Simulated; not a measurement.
# How long does r²SCAN take for C4H6O2Se?

C4H6O2Se (SMILES COC1[Se]CC1=O) has 13 atoms, and is taken here as neutral and with spin multiplicity 1. A run at the r²SCAN-D4/def2-SVP level (146 basis functions) took 1.7 s, on 4 threads of an Arm Neoverse V2.

Neighbour distances: C–Se 1.97 to 2.06 Å, C–O 1.19 to 1.41 Å, C–C 1.51 to 1.52 Å, C–H 1.09 to 1.10 Å. Single points, run with an electronic-structure code. Hardware for each run: 4 threads of an Arm Neoverse V2.

| Method | Basis | Energy (hartree) | Wall time | Notes |
| --- | --- | --- | --- | --- |
| r²SCAN-D4 | def2-SVP (146 functions) | −2707.30019 | 1.7 s | no search from other starts |
| HF | STO-3G (54 functions) | −2674.32023 | 0.22 s |  |

No cost ratio is given, since the runs differ in settings.

The r²SCAN-D4/def2-SVP run was launched with `dft run input.yaml --threads 4 --pin off --max-ram 7830MiB --events-out events.jsonl --progress --plain --runs-dir runs`.

Times are wall-clock times, each measured once on a shared host, where other jobs can slow it. The times of the program are those of a development build of December 2026. Unless noted, its times include a search for a lower state from other starts. The results hold for the settings shown, and need not be converged.
